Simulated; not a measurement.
# Timings for Ta14AlN16: LDA, r²SCAN and more

The system is a supercell of composition Ta14AlN16. A run at the r²SCAN level (31 atoms, 3×3×3 k mesh) finished in 13 s, on 8 threads of an Intel Xeon 6975P-C (Granite Rapids). Every run below took under a minute.

Cell: 31 atoms, edges of 7.648 Å, angles of 109.5°, 11.11 Å³ per atom. Single points with forces, run with an electronic-structure code. Settings: a 3×3×3 k mesh; no spin polarisation. Hardware for each run: 8 threads of an Intel Xeon 6975P-C (Granite Rapids).
- LDA (plane waves to 420 eV with PAW (an earlier set)): 6.7 s; no gap, largest force 0.343 eV/Å
- PBEsol (plane waves to 420 eV with PAW (an earlier set)): 6.3 s; no gap, largest force 0.182 eV/Å
- r²SCAN (plane waves to 500 eV with PAW (an earlier set)): 13 s; no gap, largest force 0.398 eV/Å

No ratio to LDA is drawn for r²SCAN, since the runs differ in settings.

The r²SCAN run was launched with `dft run input.yaml --threads 8 --pin off --max-ram 18841MiB --backend cpu --events-out ev --progress --plain --runs-dir out`.

Times are wall-clock times, each measured once on a shared host, where other jobs can slow it. The program was a development build of December 2026, and later builds may differ in speed. Results belong to these settings; their convergence is not shown here.
